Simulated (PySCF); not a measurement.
# What CAM-B3LYP and PBE0 cost for C2H4ClGeN3

C2H4ClGeN3 (SMILES Clc1cn[n]([GeH3])n1) has 11 atoms, and is taken here as neutral and with spin multiplicity 1. An NMR calculation at the PBE0/pcSseg-1 level (170 basis functions) took 27 s in PySCF, on 1 thread of an Arm Neoverse V1. Every run below took under a minute.

Neighbour distances include: Ge–N 1.85 Å, C–Cl 1.72 Å, N–N 1.35 to 1.37 Å, C–N 1.33 to 1.34 Å. TDDFT calculation with polarisability and fields on a grid, computed with PySCF 2.14.0 (with in-house routines). Settings: def2-SVPD (197 functions); density fitting. CAM-B3LYP (5 singlets and 2 triplets) took 41 s on 1 thread of an Arm Neoverse V1. Result: lowest singlet excitation 5.92 eV, HOMO–LUMO gap 9.06 eV.

The geometry is the same as above. NMR calculation with field gradients and fields on a grid, run with PySCF 2.14.0 (with in-house routines). Settings: pcSseg-1 (170 functions); density fitting. PBE0 took 27 s on 1 thread of an Arm Neoverse V1. Result: mean C shielding 34.9 ppm, mean H shielding 25.40 ppm, HOMO–LUMO gap 6.75 eV.

Each time is the wall time of a single run on a shared host, where other jobs can slow it. The results hold for the settings shown, and need not be converged.
